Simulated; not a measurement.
BSi71N96 at 3 levels of theory: results, times and hardware

The system is a supercell of composition BSi71N96 with a charge of −1 per cell. A run at the HSE06 level (168 atoms, 1×1×1 k mesh) needed 2.6 min, on 8 threads of an Intel Xeon 6975P-C (Granite Rapids), building on an earlier run.

Cell: 168 atoms, edges of 13.273, 13.273 and 11.705 Å, angles of 90°, 90° and 120°, 10.63 Å³ per atom. Single points with forces, computed with an electronic-structure code. Settings: a 1×1×1 k mesh; no spin polarisation. Each one ran with 8 threads of an Intel Xeon 6975P-C (Granite Rapids).

Method  Basis                         Gap (eV)  Largest force (eV/Å)  Wall time  Notes
PBE     PAW (an earlier set), 420 eV  4.12      0.027                 6.6 s      started from an earlier run
r²SCAN  PAW (an earlier set), 500 eV  4.76      0.292                 16 s
HSE06   PAW (an earlier set), 420 eV  5.56      0.223                 2.6 min    started from an earlier run; also populations and analysis of states

No ratio to PBE is drawn for r²SCAN or HSE06, since the runs differ in settings. From PBE to HSE06 the gap goes from 4.12 to 5.56 eV.

The HSE06 run was launched with:
    dft run input.yaml --threads 8 --pin off --max-ram 19783MiB --backend cpu --events-out ev --progress --plain --runs-dir out

Each time is the wall time of a single run on a host shared with other jobs, which makes it rough. The times of the program are those of a development build of December 2026. Gaps lie between the cell's highest filled and lowest empty level on the k mesh. The results hold for the settings shown, and need not be converged.
